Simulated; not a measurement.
# Timings for CH4GaIn: HF and r²SCAN

CH4GaIn has 7 atoms, and is taken here as neutral and with spin multiplicity 1. A run at the r²SCAN-D4/def2-SVP level (92 basis functions) needed 1.8 s, on 2 threads of an Arm Neoverse V1. Every run below took under ten seconds.

Neighbour distances: Ga–C 2.21 Å, C–H 1.10 to 1.11 Å. No bond of normal length joins CH3Ga, In and H, which come within 2.23 Å. Single points, computed with an electronic-structure code. Each run used 2 threads of an Arm Neoverse V1.
- r²SCAN-D4 (def2-SVP, 92 functions; no search from other starts; core potential): 1.8 s; energy −2155.20603 hartree
- HF (STO-3G, 54 functions): 3.6 s; energy −7623.28785 hartree

No cost ratio is given, since the runs differ in settings.

The r²SCAN-D4/def2-SVP run was launched with `dft run input.yaml --threads 2 --pin off --max-ram 4350MiB --events-out events.jsonl --progress --plain --runs-dir runs`.

Each time is the wall time of a single run on a host shared with other jobs, which makes it rough. The program was a development build of December 2026, and later builds may differ in speed. Unless noted, its times include a search for a lower state from other starts. The results hold for the settings shown, and need not be converged.
